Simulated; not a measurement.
# The cost of calculations on In16P15

The system is a supercell of composition In16P15 with a charge of −1 per cell. A run at the HSE06 level (31 atoms, 1×1×1 shifted k mesh) needed 47 s, on one NVIDIA H100 GPU and 2 threads of an AMD EPYC 7R13 (Zen 3), building on an earlier run. Every run below took under a minute.

Cell: 31 atoms, edges of 10.233 Å, angles of 109.5°, 26.61 Å³ per atom. Single points with forces, run with an electronic-structure code. Settings: a 1×1×1 shifted k mesh; spin-polarised; total moment held. Hardware for each run: one NVIDIA H100 GPU and 2 threads of an AMD EPYC 7R13 (Zen 3).
- PBE (plane waves to 550 eV with PAW (an earlier set)): 8.9 s; gap 0.25 eV, largest force 0.015 eV/Å, net moment 2.00 μB
- r²SCAN (plane waves to 500 eV with PAW (an earlier set)): 5.1 s; gap 0.49 eV, largest force 0.093 eV/Å, net moment 2.00 μB
- HSE06 (plane waves to 420 eV with PAW (an earlier set); started from an earlier run; also populations, field gradients and analysis of states): 47 s; largest force 0.163 eV/Å

No ratio to PBE is drawn for r²SCAN or HSE06, since the runs differ in settings. At one k point in this cell, the results of HSE06 may be off.

Each time is the wall time of a single run on a shared host, where other jobs can slow it. Other jobs may have used the GPU too. The times of the program are those of a development build of December 2026. With spin, its times can include a search for a lower state. Gaps lie between the cell's highest filled and lowest empty level on the k mesh. The 1×1×1 mesh is coarse, and a denser one would cost more. The results hold for the settings shown, and need not be converged.
